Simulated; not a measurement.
Timings for Sr3S4: PBE, CCSD(T) and more

Sr3S4 has 7 atoms, and is taken here as neutral and with spin multiplicity 1. A run at the CCSD(T)/def2-SVP level (141 basis functions) needed 22 s, on 4 threads of an Intel Xeon Platinum 8488C (Sapphire Rapids), building on an earlier run.

Neighbour distances: Sr–Sr 3.55 to 4.04 Å, Sr–S 2.68 to 2.98 Å, S–S 2.19 Å. Single points, computed with an electronic-structure code. Settings: no search from other starts; core potential; started from an earlier run. Each run used 4 threads of an Intel Xeon Platinum 8488C (Sapphire Rapids).

Method     Basis                      Energy (hartree)  Correlation energy (hartree)  HOMO–LUMO gap (eV)  Wall time  Notes
PBE-D4     def2-TZVP (247 functions)  −1684.66084       –                             1.58                2.9 s
r²SCAN-D4  def2-TZVP (247 functions)  −1685.27395       –                             2.05                6.5 s
BHLYP-D4   def2-TZVP (247 functions)  −1685.16193       –                             4.01                6.0 s
PBE0-D4    def2-TZVP (247 functions)  −1684.76512       –                             2.95                6.0 s
ωB97M-V    def2-TZVP (247 functions)  −1685.05958       –                             5.58                14 s
MP2        def2-TZVP (247 functions)  −1682.79334       −1.19667                      –                   5.5 s      20 frozen orbitals
RPA@PBE    def2-TZVP (247 functions)  −1683.38710       −1.87953                      –                   7.5 s      20 frozen orbitals
CCSD(T)    def2-SVP (141 functions)   −1681.87722       −0.83526                      –                   22 s       20 frozen orbitals

No ratio to PBE-D4/def2-TZVP is drawn for the higher levels, because of different settings or a start from an earlier run.

The CCSD(T)/def2-SVP run was launched with:
    dft run in.yaml --threads 4 --pin off --events-out ev --progress --plain --max-ram 4787MiB

Each time is the wall time of a single run on a host shared with other jobs, which makes it rough. The times of the program are those of a development build of December 2026. The results hold for the settings shown, and need not be converged.
